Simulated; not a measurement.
CH5GaOTe at 2 levels of theory: results, times and hardware

CH5GaOTe has 9 atoms, and is taken here as neutral and with spin multiplicity 1. A run at the CCSD(T)/def2-SVP level (111 basis functions) took 16 s, on 2 threads of an Arm Neoverse V2. Every run below took under a minute.

Neighbour distances include: Ga–Te 2.39 Å, Ga–O 2.27 Å, Ga–C 1.97 Å, O–H 0.97 to 0.98 Å. Single points, computed with an electronic-structure code. Settings: core potential. Hardware for each run: 2 threads of an Arm Neoverse V2.

Method   Basis                       Energy (hartree)  Correlation energy (hartree)  Wall time  Notes
MP2      def2-TZVPP (230 functions)  −2307.12480       −1.12004                      6.0 s      15 frozen orbitals
CCSD(T)  def2-SVP (111 functions)    −2306.32275       −0.71590                      16 s       15 frozen orbitals

No ratio is drawn from the two times, since the runs differ in settings.

The CCSD(T)/def2-SVP run was launched with:
    dft run input.yaml --threads 2 --pin off --max-ram 4350MiB --events-out events.jsonl --progress --plain --runs-dir runs

Each time is the wall time of a single run on a shared host, where other jobs can slow it. The times of the program are those of a development build of December 2026. Unless noted, its times include a search for a lower state from other starts. The results hold for the settings shown, and need not be converged.
